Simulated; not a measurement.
# AgH2Te at 6 levels of theory: results, times and hardware

AgH2Te (SMILES [Ag+].[TeH2]) has 4 atoms, and is taken here with a charge of +1 and with spin multiplicity 1. A run at the CCSD(T)/def2-TZVPPD level (149 basis functions) finished in 17 s, on 2 threads of an Intel Xeon Platinum 8488C (Sapphire Rapids).

Neighbour distances: Te–H 1.66 Å. No bond of normal length joins Ag and H2Te, which come within 3.98 Å. Single points, run with an electronic-structure code. Settings: def2-TZVPPD (149 functions); core potential. Each run used 2 threads of an Intel Xeon Platinum 8488C (Sapphire Rapids).
- PBE-D4: 1.9 s; energy −415.93605 hartree
- r²SCAN-D4: 2.9 s; energy −416.08061 hartree
- B3LYP-D4: 1.8 s; energy −416.08518 hartree
- PBE0-D4: 1.5 s; energy −415.93978 hartree, HOMO–LUMO gap 2.62 eV
- ωB97M-V: 4.5 s; energy −415.83088 hartree
- CCSD(T) (4 frozen orbitals): 17 s; energy −415.14588 hartree, correlation energy −1.08855 hartree

At the same numerical settings on the same kind of machine, r²SCAN-D4 took about 1.5 times as long as PBE-D4, ωB97M-V about 2.4 times and CCSD(T) about 9.0 times.

The CCSD(T) run was launched with `dft run in.yaml --threads 2 --pin off --events-out ev --progress --plain --max-ram 5222MiB`.

Each time is the wall time of a single run on a shared host, where other jobs can slow it. The times of the program are those of a development build of December 2026. Unless noted, its times include a search for a lower state from other starts. The results hold for the settings shown, and need not be converged.
